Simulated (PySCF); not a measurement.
What revPBE and M06-L cost for YbH2O2

YbH2O2 has 5 atoms, and is taken here as neutral and with spin multiplicity 1. A run at the M06-L level (119 basis functions) took 56 s in PySCF, on 2 threads of an Intel Xeon at 2.5 GHz (Skylake/Cascade Lake), building on an earlier run. Every run below took under a minute.

Neighbour distances: Yb–O 2.04 Å, O–H 0.96 Å. Single points with forces, run with PySCF 2.14.0. Settings: Yb def2-SVP with ECP28, O def2-SVP, H def2-SVP (119 functions); density fitting; started from an earlier run. Each run used 2 threads of an Intel Xeon at 2.5 GHz (Skylake/Cascade Lake).

Method  Energy (hartree)  HOMO–LUMO gap (eV)  Dipole (D)  Wall time
revPBE  −1311.18598       0.27                2.37        43 s
M06-L   −1310.30885       0.62                3.00        56 s

No ratio is drawn from the two times, because of a start from an earlier run.

The M06-L run was launched with:
    OMP_NUM_THREADS=2 python run.py

Times are wall-clock times, each measured once on a host shared with other jobs, which makes it rough. The results hold for the settings shown, and need not be converged.
